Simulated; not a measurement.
Timings for CH3AlFNS: BLYP, CCSD(T) and more

CH3AlFNS (SMILES N[C]1(F)[AlH][S]1) has 8 atoms, and is taken here as neutral and with spin multiplicity 1. A run at the CCSD(T)/def2-TZVPP level (219 basis functions) needed 2.1 min, on 2 threads of an Arm Neoverse V2. Every run below took under five minutes.

Neighbour distances include: Al–S 2.13 Å, C–S 1.90 Å, Al–C 1.94 Å, C–F 1.38 Å. Single points, computed with an electronic-structure code. Each one ran with 2 threads of an Arm Neoverse V2.

Method     Basis                       Energy (hartree)  Correlation energy (hartree)  HOMO–LUMO gap (eV)  Dipole (D)  Wall time  Notes
BLYP-D4    def2-TZVPP (219 functions)  −835.19433        –                             2.87                –           2.7 s
revPBE-D4  def2-TZVPP (219 functions)  −835.05187        –                             2.91                –           2.7 s
B97M-V     def2-TZVPP (219 functions)  −835.01356        –                             3.26                –           11 s
r²SCAN-D4  def2-TZVPP (219 functions)  −835.07084        –                             3.33                3.65        7.5 s      also forces
HF         cc-pVTZ-DK (200 functions)  −834.66642        –                             –                   4.49        3.5 s      no search from other starts; also forces
BHLYP-D4   def2-TZVPP (219 functions)  −835.12218        –                             6.55                –           4.2 s
HSE06-D4   def2-TZVPP (219 functions)  −834.74189        –                             3.97                –           4.4 s
PBE0-D4    def2-TZVPP (219 functions)  −834.76413        –                             4.73                –           4.0 s
B2PLYP     def2-TZVPP (219 functions)  −834.83968        –                             –                   –           7.5 s      13 frozen orbitals
MP2        def2-QZVPP (401 functions)  −833.99166        −0.94202                      –                   –           24 s       13 frozen orbitals
RPA@PBE    def2-TZVPP (219 functions)  −834.34476        −1.38892                      –                   –           6.5 s      13 frozen orbitals
CCSD(T)    def2-TZVPP (219 functions)  −833.96062        −0.93779                      –                   –           2.1 min    13 frozen orbitals

At the same numerical settings on the same kind of machine, B2PLYP/def2-TZVPP took about 2.8 times as long as BLYP-D4/def2-TZVPP, RPA@PBE/def2-TZVPP about 2.4 times and CCSD(T)/def2-TZVPP about 46 times. No ratio to BLYP-D4/def2-TZVPP is drawn for r²SCAN-D4/def2-TZVPP or MP2/def2-QZVPP, since the runs differ in settings.

The CCSD(T)/def2-TZVPP run was launched with:
    dft run in.yaml --threads 2 --pin off --events-out ev --progress --plain --max-ram 4352MiB

Each time is the wall time of a single run on a shared host, where other jobs can slow it. The times of the program are those of a development build of December 2026. Unless noted, its times include a search for a lower state from other starts. The results hold for the settings shown, and need not be converged.
